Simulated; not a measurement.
# What PBE and HSE06 cost for Si18N23Cl

The system is a supercell of composition Si18N23Cl with a charge of +1 per cell. A run at the HSE06 level (42 atoms, 1×1×1 shifted k mesh) finished in 71 s, on 8 threads of an Arm Neoverse V1, building on an earlier run. Every run below took under five minutes.

Cell: 42 atoms, edges of 7.663, 7.663 and 8.778 Å, angles of 90°, 90° and 120°, 10.63 Å³ per atom. Single points with forces, run with an electronic-structure code. Settings: spin-polarised; total moment held. Hardware for each run: 8 threads of an Arm Neoverse V1.

| Method | Basis | k mesh | Gap (eV) | Largest force (eV/Å) | Net moment (μB) | Wall time | Notes |
| --- | --- | --- | --- | --- | --- | --- | --- |
| PBE | PAW (an earlier set), 420 eV | 2×2×2 shifted | 1.02 | 0.208 | 1.00 | 22 s | started from an earlier run; also populations, field gradients and analysis of states |
| r²SCAN | PAW (an earlier set), 500 eV | 1×1×1 shifted | 1.77 | 0.304 | 1.00 | 14 s |  |
| HSE06 | PAW (an earlier set), 420 eV | 1×1×1 shifted | 2.24 | 0.329 | 1.00 | 71 s | started from an earlier run; also populations, field gradients and analysis of states |

No ratio to PBE is drawn for r²SCAN or HSE06, since the runs differ in settings.

Another structure of this composition, at the start: 42 atoms, edges of 7.625, 7.625 and 8.731 Å, angles of 90°, 90° and 120°, 10.47 Å³ per atom. Relaxation of the atoms, computed with an electronic-structure code. Further output: populations and analysis of states. Settings: plane waves to 420 eV with PAW; a 1×1×1 shifted k mesh; spin-polarised; symmetry off. HSE06 took 23 s on one NVIDIA GB300 GPU and 8 threads of an Arm Neoverse V2. Result: gap 2.25 eV, net moment 1.00 μB.

The HSE06 (single point) run was launched with `dft run input.yaml --threads 8 --pin off --max-ram 18841MiB --backend cpu --events-out ev --progress --plain --runs-dir out`.

Times are wall-clock times, each measured once on a host shared with other jobs, which makes it rough. Other jobs may have used the GPU too. The program was a development build of December 2026, and later builds may differ in speed. With spin, its times can include a search for a lower state. Gaps lie between the cell's highest filled and lowest empty level on the k mesh. The 1×1×1 mesh is coarse, and a denser one would cost more. The results hold for the settings shown, and need not be converged.
